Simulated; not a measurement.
# What PBE and r²SCAN cost for Fe20

The system is an interface cell of composition Fe20. A relaxation of the atoms and part of the cell at the r²SCAN+rVV10 level (20 atoms, 10×10×3 k mesh) took 23 min, on 4 threads of an Intel Xeon Platinum 8488C (Sapphire Rapids).

Starting cell: 20 atoms, edges of 2.858, 4.739 and 18.565 Å, angles of 90°, 90° and 107.5°. Relaxation of the atoms and part of the cell, computed with an electronic-structure code. Further output: populations. Settings: plane waves to 500 eV with PAW (an earlier set); a 10×10×3 k mesh; spin-polarised. r²SCAN+rVV10 took 23 min on 4 threads of an Intel Xeon Platinum 8488C (Sapphire Rapids). Result: no gap, net moment 53.74 μB.

Another structure of this composition, at the start: 20 atoms, edges of 4.004, 4.695 and 13.768 Å, angles of 90°. Relaxation of the atoms, computed with an electronic-structure code. Further output: populations. Settings: plane waves to 420 eV with PAW (an earlier set); a 10×8×5 k mesh; spin-polarised. PBE took 3.7 min on one NVIDIA H100 GPU and 2 threads of an AMD EPYC 7R13 (Zen 3). Result: no gap, net moment 51.02 μB.

The r²SCAN+rVV10 run was launched with `dft run input.yaml --threads 4 --pin off --max-ram 12288MiB --backend cpu --events-out ev --progress --plain --runs-dir out`.

Each time is the wall time of a single run on a host shared with other jobs, which makes it rough. Other jobs may have used the GPU too. The times of the program are those of a development build of December 2026. With spin, its times can include a search for a lower state. Some runs may not have reached the lowest state. The results hold for the settings shown, and need not be converged.
